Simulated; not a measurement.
# How long does CCSD(T) take for CH3F2NOSi?

CH3F2NOSi (SMILES O=CN[SiH](F)F) has 9 atoms, and is taken here as neutral and with spin multiplicity 1. A run at the CCSD(T)/def2-TZVPP level (239 basis functions) took 3.2 min, on 4 threads of an Arm Neoverse V1. Every run below took under five minutes.

Neighbour distances include: Si–F 1.58 to 1.59 Å, Si–N 1.73 Å, C–O 1.21 Å, C–N 1.36 Å. Single points, computed with an electronic-structure code. Hardware for each run: 4 threads of an Arm Neoverse V1.

| Method | Basis | Energy (hartree) | Correlation energy (hartree) | HOMO–LUMO gap (eV) | Dipole (D) | Wall time | Notes |
| --- | --- | --- | --- | --- | --- | --- | --- |
| LDA | def2-TZVPP (239 functions) | −655.66317 | – | 4.94 | – | 1.2 s |  |
| BLYP-D4 | def2-TZVPP (239 functions) | −659.38033 | – | 5.10 | – | 1.9 s |  |
| B97M-V | def2-TZVPP (239 functions) | −659.24266 | – | 5.91 | – | 9.5 s |  |
| r²SCAN-D4 | def2-TZVPP (239 functions) | −659.22866 | – | 5.66 | 3.21 | 4.4 s | also forces |
| HSE06-D4 | def2-TZVPP (239 functions) | −658.89974 | – | 7.02 | – | 3.0 s |  |
| PBE0-D4 | def2-TZVPP (239 functions) | −658.92260 | – | 7.82 | – | 2.7 s |  |
| r²SCANh-D4 | def2-TZVPP (239 functions) | −659.20558 | – | 6.69 | – | 4.4 s |  |
| PBE-QIDH | def2-TZVPP (239 functions) | −658.78906 | – | – | – | 5.5 s | 10 frozen orbitals |
| MP2 | def2-QZVPP (445 functions) | −658.43452 | −1.30281 | – | – | 21 s | 10 frozen orbitals |
| RPA@PBE | def2-TZVPP (239 functions) | −658.86925 | −1.84401 | – | – | 4.9 s | 10 frozen orbitals |
| CCSD(T) | def2-TZVPP (239 functions) | −658.36379 | −1.25933 | – | – | 3.2 min | 10 frozen orbitals |

With matching settings and hardware, PBE-QIDH/def2-TZVPP took about 4.6 times as long as LDA/def2-TZVPP, RPA@PBE/def2-TZVPP about 4.1 times and CCSD(T)/def2-TZVPP about 160 times. No ratio to LDA/def2-TZVPP is drawn for r²SCAN-D4/def2-TZVPP or MP2/def2-QZVPP, since the runs differ in settings.

The CCSD(T)/def2-TZVPP run was launched with `dft run in.yaml --threads 4 --pin off --events-out ev --progress --plain --max-ram 10444MiB`.

Each time is the wall time of a single run on a shared host, where other jobs can slow it. The program was a development build of December 2026, and later builds may differ in speed. Unless noted, its times include a search for a lower state from other starts. The results hold for the settings shown, and need not be converged.
